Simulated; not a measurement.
The cost of calculations on C4H4F4

C4H4F4 (SMILES CC(F)=C(F)C(F)F) has 12 atoms, and is taken here as neutral and with spin multiplicity 1. A run at the r²SCAN-D4/def2-SVP level (132 basis functions) needed 1.8 s, on 4 threads of an Arm Neoverse V1. Every run below took under ten seconds.

Neighbour distances: C–F 1.34 to 1.36 Å, C–C 1.33 to 1.50 Å, C–H 1.08 to 1.10 Å. Single points, computed with an electronic-structure code. Each one ran with 4 threads of an Arm Neoverse V1.

Method     Basis                     Energy (hartree)  Wall time  Notes
r²SCAN-D4  def2-SVP (132 functions)  −553.48506        1.8 s      no search from other starts
HF         STO-3G (44 functions)     −544.05966        0.18 s

No cost ratio is given, since the runs differ in settings.

The r²SCAN-D4/def2-SVP run was launched with:
    dft run input.yaml --threads 4 --pin off --max-ram 7830MiB --events-out events.jsonl --progress --plain --runs-dir runs

Times are wall-clock times, each measured once on a host shared with other jobs, which makes it rough. The times of the program are those of a development build of December 2026. Unless noted, its times include a search for a lower state from other starts. The results hold for the settings shown, and need not be converged.
